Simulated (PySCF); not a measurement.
What PBE0 and B3LYP cost for C2H13NOSi3

C2H13NOSi3 (SMILES CN[SiH2][SiH](C)O[SiH3]) has 20 atoms, and is taken here as neutral and with spin multiplicity 1. A TDDFT calculation at the B3LYP/def2-SVPD level (259 basis functions) needed 2.0 min in PySCF, on 1 thread of an Intel Xeon at 2.5 GHz. Every run below took under five minutes.

Neighbour distances include: Si–Si 2.35 Å, Si–O 1.66 to 1.67 Å, Si–N 1.74 Å, Si–C 1.87 Å. TDDFT calculation with polarisability, computed with PySCF 2.14.0 (with in-house routines). Settings: def2-SVPD (259 functions); density fitting; continuum solvent, tetrahydrofuran. B3LYP (6 singlets) took 2.0 min on 1 thread of an Intel Xeon at 2.5 GHz. Result: lowest singlet excitation 5.07 eV, HOMO–LUMO gap 6.08 eV.

The geometry is the same as above. NMR calculation with field gradients, run with PySCF 2.14.0 (with in-house routines). Settings: pcSseg-1 (205 functions); density fitting; continuum solvent, tetrahydrofuran. PBE0 took 89 s on 1 thread of an Intel Xeon at 2.5 GHz. Result: mean C shielding 168.5 ppm, mean H shielding 28.25 ppm, HOMO–LUMO gap 6.55 eV.

Each time is the wall time of a single run on a host shared with other jobs, which makes it rough. Results belong to these settings; their convergence is not shown here.
